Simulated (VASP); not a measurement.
Zn4TlC3 at 2 levels of theory: results, times and hardware

The system is a crystal of composition Zn4TlC3. A run at the HSE06 level (8 atoms, 3×3×1 k mesh) needed 17 min in VASP, with 1 MPI rank on an Intel Xeon Platinum 8259CL (Cascade Lake).

Cell: 8 atoms, space group P4/mmm, edges of 3.546, 3.546 and 8.795 Å, angles of 90°, 13.82 Å³ per atom. Single points with forces and stress, run with VASP 6.6.1. Settings: no spin polarisation.

Method  Basis                      k mesh   Gap (eV)  Pressure (GPa)  Largest force (eV/Å)  Wall time  Hardware
PBE     PAW (C, Tl_d, Zn), 600 eV  10×10×4  none      5.1             0.793                 4.4 min    1 MPI rank, AMD EPYC (Zen 5)
HSE06   PAW (C, Tl_d, Zn), 520 eV  3×3×1    none      3.1             0.630                 17 min     1 MPI rank, Intel Xeon Platinum 8259CL (Cascade Lake)

No ratio is drawn from the two times, since the runs differ in hardware and settings. The forces show that the atoms are well away from equilibrium. The time of HSE06 includes a first step with PBE, which took 35 s. A busy host probably lengthened the run of HSE06.

Each step of the HSE06 run was launched with:
    mpirun -np 1 vasp_std > vasp.out

Times are wall-clock times, each measured once on a shared host, where other jobs can slow it. The 3×3×1 mesh is coarse, and a denser one would cost more. Results belong to these settings; their convergence is not shown here.
